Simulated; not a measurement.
# Nb5H11O18 at 3 levels of theory: results, times and hardware

Nb5H11O18 has 34 atoms, and is taken here with a charge of +1 and with spin multiplicity 2. A run at the PBE0-D4/def2-TZVP level (824 basis functions) took 35 s, on one NVIDIA H100 GPU and 2 threads of an AMD EPYC 7R13 (Zen 3).

Neighbour distances: Nb–Nb 3.05 to 4.09 Å, Nb–O 1.72 to 2.73 Å, Nb–H 2.35 Å, O–H 0.97 to 1.05 Å. Single points, run with an electronic-structure code. Settings: def2-TZVP (824 functions); unrestricted; no search from other starts; density fitting; core potential. Hardware for each run: one NVIDIA H100 GPU and 2 threads of an AMD EPYC 7R13 (Zen 3).

| Method | Energy (hartree) | Wall time | Notes |
| --- | --- | --- | --- |
| PBE-D4 | −1645.95610 | 15 s | started from an earlier run |
| BHLYP-D4 | −1645.81204 | 29 s | started from an earlier run |
| PBE0-D4 | −1645.59929 | 35 s |  |

No ratio to PBE-D4 is drawn for BHLYP-D4 or PBE0-D4, because of different settings or a start from an earlier run.

The PBE0-D4 run was launched with `dft run in.yaml --threads 2 --pin off --events-out ev --progress --plain --max-ram 31744MiB --backend cuda --devices 0, --max-vram 18GiB`.

Times are wall-clock times, each measured once on a shared host, where other jobs can slow it. Other jobs may have used the GPU too. The times of the program are those of a development build of December 2026. The results hold for the settings shown, and need not be converged.
